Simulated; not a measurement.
Timings for LuS: PBE and r²SCAN

The system is a crystal of composition LuS. A relaxation of cell and atoms at the r²SCAN level (2 atoms, 18×18×18 k mesh) finished in 49 s, on 1 thread of an Intel Xeon Platinum 8488C (Sapphire Rapids).

Starting cell: 2 atoms, space group Fm-3m, edges of 3.785 Å, angles of 60°, 19.17 Å³ per atom. Relaxations of cell and atoms, run with an electronic-structure code. Settings: an 18×18×18 k mesh; no spin polarisation.

Method  Basis        Relaxed volume (Å³/atom)  Gap (eV)  Wall time  Hardware
PBE     PAW, 420 eV  19.52                     none      37 s       1 thread, Arm Neoverse V2
r²SCAN  PAW, 500 eV  19.26                     none      49 s       1 thread, Intel Xeon Platinum 8488C (Sapphire Rapids)

No cost ratio is given, since the runs differ in hardware and settings.

The r²SCAN run was launched with:
    dft run input.yaml --threads 1 --pin off --max-ram 2560MiB --backend cpu --events-out ev --progress --plain --runs-dir out

Each time is the wall time of a single run on a host shared with other jobs, which makes it rough. The program was a development build of December 2026, and later builds may differ in speed. Results belong to these settings; their convergence is not shown here.
